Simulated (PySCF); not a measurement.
AgGeCl4 at 4 levels of theory: results, times and hardware

AgGeCl4 has 6 atoms, and is taken here with a charge of +1 and with spin multiplicity 1. A run at the PBE0-D3(BJ)/def2-TZVP level (236 basis functions) took 39 s in PySCF, on 1 thread of an Arm Neoverse N1. Every run below took under five minutes.

Neighbour distances: Ag–Cl 2.66 Å, Ge–Cl 2.09 to 2.19 Å. Single points, run with PySCF 2.14.0 (with in-house routines). Settings: def2-TZVP (236 functions); density fitting; core potential. Each run used 1 thread of an Arm Neoverse N1.

Method       Energy (hartree)  HOMO–LUMO gap (eV)  Wall time
BP86-D3(BJ)  −4065.33440       3.46                69 s
B97-2        −4065.62698       5.70                36 s
LC-ωPBE      −4064.01013       11.01               64 s
PBE0-D3(BJ)  −4063.91545       5.95                39 s

On like hardware and at like settings, LC-ωPBE took about as long as BP86-D3(BJ). No ratio to BP86-D3(BJ) is drawn for PBE0-D3(BJ), because of possibly different loads on the hosts.

Times are wall-clock times, each measured once on a shared host, where other jobs can slow it. Results belong to these settings; their convergence is not shown here.
